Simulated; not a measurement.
C3H10BN at 8 levels of theory: results, times and hardware

C3H10BN (SMILES CCBCN) has 15 atoms, and is taken here as neutral and with spin multiplicity 1. A run at the CCSD(T)/def2-TZVPP level (295 basis functions) took 16 min, on 4 threads of an Arm Neoverse V1.

Neighbour distances include: C–N 1.45 Å, C–C 1.52 Å, B–C 1.56 Å, N–H 1.01 Å. Single points, run with an electronic-structure code. Each run used 4 threads of an Arm Neoverse V1.

Method     Basis                       Energy (hartree)  Correlation energy (hartree)  HOMO–LUMO gap (eV)  Dipole (D)  Wall time  Notes
PBE-D4     def2-TZVPP (295 functions)  −199.72077        –                             3.56                1.33        3.5 s      also forces
r²SCAN-D4  def2-TZVPP (295 functions)  −199.87377        –                             4.26                1.35        6.5 s      also forces
B3LYP-D4   def2-TZVPP (295 functions)  −200.03136        –                             5.58                1.35        6.5 s      also forces
PBE0-D4    def2-TZVPP (295 functions)  −199.75668        –                             6.06                –           3.7 s
ωB97X-V    def2-TZVPP (295 functions)  −199.94450        –                             10.75               –           10 s
B2PLYP     def2-TZVPP (295 functions)  −199.80906        –                             –                   –           7.5 s      5 frozen orbitals
MP2        def2-QZVPP (585 functions)  −199.53043        −0.89964                      –                   –           45 s       5 frozen orbitals
CCSD(T)    def2-TZVPP (295 functions)  −199.55560        −0.93469                      –                   –           16 min     5 frozen orbitals

On like hardware and at like settings, r²SCAN-D4/def2-TZVPP took about 1.9 times as long as PBE-D4/def2-TZVPP, and B3LYP-D4/def2-TZVPP about 1.9 times. No ratio to PBE-D4/def2-TZVPP is drawn for the other higher levels, since the runs differ in settings.

The CCSD(T)/def2-TZVPP run was launched with:
    dft run in.yaml --threads 4 --pin off --events-out ev --progress --plain --max-ram 10444MiB

Times are wall-clock times, each measured once on a shared host, where other jobs can slow it. The times of the program are those of a development build of December 2026. Unless noted, its times include a search for a lower state from other starts. The results hold for the settings shown, and need not be converged.
